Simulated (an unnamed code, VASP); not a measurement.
# BaAg2O2: PBEsol and r²SCAN

The system is a crystal of composition BaAg2O2. A relaxation of cell and atoms at the r²SCAN+rVV10 level (10 atoms, 4×4×4 k mesh) finished in 54 s in the unnamed code, on 4 threads of an Intel Xeon Platinum 8488C (Sapphire Rapids).

Starting cell: 10 atoms, space group I4/mcm, edges of 6.226 Å, angles of 108.6°, 108.6° and 111.2°, 18.56 Å³ per atom. Relaxation of cell and atoms, computed with the unnamed code. Further output: fields on a grid. Settings: plane waves to 500 eV with PAW; a 4×4×4 k mesh; no spin polarisation. r²SCAN+rVV10 took 54 s on 4 threads of an Intel Xeon Platinum 8488C (Sapphire Rapids). Result: relaxed volume 18.48 Å³/atom, no gap.

The cell is the same as at the start above. Single point with forces, stress and fields on a grid, computed with VASP 6.6.1. Settings: plane waves to 600 eV with PAW (Ag, Ba_sv, O); a 4×4×4 k mesh; no spin polarisation; PBEsol. Result: no gap, pressure 0.6 GPa, largest force 0.038 eV/Å.

The r²SCAN+rVV10 run was launched with `dft run input.yaml --threads 4 --pin off --max-ram 4608MiB --backend cpu --events-out ev --progress --plain --runs-dir out`.

Times are wall-clock times, each measured once on a host shared with other jobs, which makes it rough. The unnamed code was a development build of December 2026, and later builds may differ in speed. Results belong to these settings; their convergence is not shown here.
